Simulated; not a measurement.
# What PBE and CCSD(T) cost for CH9AsSi2

CH9AsSi2 (SMILES [SiH3]C[AsH][SiH3]) has 13 atoms, and is taken here as neutral and with spin multiplicity 1. A run at the CCSD(T)/def2-TZVPP level (289 basis functions) took 6.6 min, on 4 threads of an Arm Neoverse V1. Every run below took under ten minutes.

Neighbour distances include: Si–As 2.36 Å, C–As 1.99 Å, Si–C 1.87 Å, As–H 1.53 Å. Single points, run with an electronic-structure code. Hardware for each run: 4 threads of an Arm Neoverse V1.

| Method | Basis | Energy (hartree) | Correlation energy (hartree) | HOMO–LUMO gap (eV) | Dipole (D) | Wall time | Notes |
| --- | --- | --- | --- | --- | --- | --- | --- |
| PBE-D4 | def2-TZVPP (289 functions) | −2857.70877 | – | 5.10 | 0.79 | 3.9 s | also forces |
| r²SCAN-D4 | def2-TZVPP (289 functions) | −2858.32014 | – | 5.62 | 0.89 | 7.0 s | also forces |
| B3LYP-D4 | def2-TZVPP (289 functions) | −2858.52244 | – | 6.55 | 0.79 | 9.0 s | also forces |
| PBE0-D4 | def2-TZVPP (289 functions) | −2857.84607 | – | 6.94 | – | 6.0 s |  |
| ωB97X-V | def2-TZVPP (289 functions) | −2858.10184 | – | 11.10 | – | 14 s |  |
| B2PLYP | def2-TZVPP (289 functions) | −2857.74596 | – | – | – | 10 s | 20 frozen orbitals |
| MP2 | def2-QZVPP (556 functions) | −2856.29641 | −1.02426 | – | – | 43 s | 20 frozen orbitals |
| CCSD(T) | def2-TZVPP (289 functions) | −2856.00911 | −0.80210 | – | – | 6.6 min | 20 frozen orbitals |

At the same numerical settings on the same kind of machine, r²SCAN-D4/def2-TZVPP took about 1.8 times as long as PBE-D4/def2-TZVPP, and B3LYP-D4/def2-TZVPP about 2.3 times. No ratio to PBE-D4/def2-TZVPP is drawn for the other higher levels, since the runs differ in settings.

The CCSD(T)/def2-TZVPP run was launched with `dft run in.yaml --threads 4 --pin off --events-out ev --progress --plain --max-ram 10444MiB`.

Times are wall-clock times, each measured once on a shared host, where other jobs can slow it. The program was a development build of December 2026, and later builds may differ in speed. Unless noted, its times include a search for a lower state from other starts. Results belong to these settings; their convergence is not shown here.
